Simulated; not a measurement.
# BGeSiH6Br at 2 levels of theory: results, times and hardware

BGeSiH6Br (SMILES B[SiH2][GeH2][Br]) has 10 atoms, and is taken here as neutral and with spin multiplicity 1. A run at the r²SCAN-D4/def2-SVP level (126 basis functions) took 2.4 s, on 2 threads of an Arm Neoverse V1. Every run below took under ten seconds.

Neighbour distances include: Ge–Br 2.31 Å, Ge–Si 2.41 Å, B–Si 1.94 Å, Ge–H 1.54 Å. Single points, run with an electronic-structure code. Each run used 2 threads of an Arm Neoverse V1.
- r²SCAN-D4 (def2-SVP, 126 functions; no search from other starts): 2.4 s; energy −4968.35966 hartree, HOMO–LUMO gap 3.22 eV
- HF (STO-3G, 56 functions): 0.36 s; energy −4909.93780 hartree

No ratio is drawn from the two times, since the runs differ in settings.

The r²SCAN-D4/def2-SVP run was launched with `dft run input.yaml --threads 2 --pin off --max-ram 5220MiB --events-out events.jsonl --progress --plain --runs-dir runs`.

Each time is the wall time of a single run on a shared host, where other jobs can slow it. The program was a development build of December 2026, and later builds may differ in speed. Unless noted, its times include a search for a lower state from other starts. Results belong to these settings; their convergence is not shown here.
